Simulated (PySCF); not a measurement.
# What WP04 and B3LYP cost for C5H6ClFO

C5H6ClFO (SMILES FC1CC2OC2C1Cl) has 14 atoms, and is taken here as neutral and with spin multiplicity 1. A run at the B3LYP/def2-TZVP level (290 basis functions) needed 59 s in PySCF, on 1 thread of an AMD EPYC. Every run below took under a minute.

Neighbour distances include: C–Cl 1.77 Å, C–F 1.37 Å, C–O 1.41 to 1.42 Å, C–C 1.47 to 1.54 Å. NMR calculation, run with PySCF 2.14.0 (with in-house routines). Settings: pcSseg-1 (173 functions); density fitting; continuum solvent, chloroform. WP04 took 53 s on 1 thread of an AMD EPYC. Result: mean C shielding 103.7 ppm, mean H shielding 28.22 ppm, HOMO–LUMO gap 7.52 eV.

The geometry is the same as above. Single point, run with PySCF 2.14.0 (with in-house routines). Settings: def2-TZVP (290 functions); density fitting; continuum solvent, chloroform. B3LYP took 59 s on 1 thread of an AMD EPYC. Result: energy −829.54156 hartree, HOMO–LUMO gap 8.05 eV, dipole 2.37 D.

Times are wall-clock times, each measured once on a shared host, where other jobs can slow it. Results belong to these settings; their convergence is not shown here.
